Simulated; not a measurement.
# SnGeSiH: results and run times by method

SnGeSiH (SMILES [GeH]=[Si]=[Sn]) has 4 atoms, and is taken here as neutral and with spin multiplicity 2. A run at the r²SCAN-D4/def2-SVP level (81 basis functions) took 8.4 s, on 1 thread of an Arm Neoverse V2. Every run below took under a minute.

Neighbour distances: Sn–Si 2.41 Å, Ge–Si 2.32 Å, Ge–H 1.64 Å. Single points, computed with an electronic-structure code. Settings: unrestricted. Each run used 1 thread of an Arm Neoverse V2.

| Method | Basis | Energy (hartree) | Wall time | Notes |
| --- | --- | --- | --- | --- |
| r²SCAN-D4 | def2-SVP (81 functions) | −2581.03172 | 8.4 s | no search from other starts; core potential |
| HF | STO-3G (55 functions) | −8301.06725 | 30 s |  |

No ratio is drawn from the two times, since the runs differ in settings. ⟨S²⟩ of the unrestricted determinant reaches 1.85, against 0.75 for a pure spin state.

The r²SCAN-D4/def2-SVP run was launched with `dft run input.yaml --threads 1 --pin off --max-ram 2610MiB --events-out events.jsonl --progress --plain --runs-dir runs`.

Each time is the wall time of a single run on a shared host, where other jobs can slow it. The program was a development build of December 2026, and later builds may differ in speed. Unless noted, its times include a search for a lower state from other starts. The results hold for the settings shown, and need not be converged.
